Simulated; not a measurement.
# How long does HSE06 take for YHf7O15?

The system is a supercell of composition YHf7O15 with a charge of +1 per cell. A run at the HSE06 level (23 atoms, 1×1×1 shifted k mesh) took 7.7 s, on one NVIDIA H100 GPU and 2 threads of an AMD EPYC 7R13 (Zen 3), building on an earlier run. Every run below took under ten seconds.

Cell: 23 atoms, edges of 7.192, 7.352 and 7.330 Å, angles of 58.7°, 60.8° and 60.5°, 11.91 Å³ per atom. Single points with forces, computed with an electronic-structure code. Settings: a 1×1×1 shifted k mesh; no spin polarisation. Each one ran with one NVIDIA H100 GPU and 2 threads of an AMD EPYC 7R13 (Zen 3).

| Method | Basis | Gap (eV) | Largest force (eV/Å) | Wall time | Notes |
| --- | --- | --- | --- | --- | --- |
| PBE | PAW (an earlier set), 550 eV | 3.36 | 0.012 | 2.8 s |  |
| r²SCAN | PAW (an earlier set), 500 eV | 3.75 | 0.191 | 1.9 s |  |
| HSE06 | PAW (an earlier set), 420 eV | 4.80 | 0.329 | 7.7 s | started from an earlier run; also populations and analysis of states |

No ratio to PBE is drawn for r²SCAN or HSE06, since the runs differ in settings.

Times are wall-clock times, each measured once on a shared host, where other jobs can slow it. Other jobs may have used the GPU too. The times of the program are those of a development build of December 2026. Gaps lie between the cell's highest filled and lowest empty level on the k mesh. The 1×1×1 mesh is coarse, and a denser one would cost more. The results hold for the settings shown, and need not be converged.
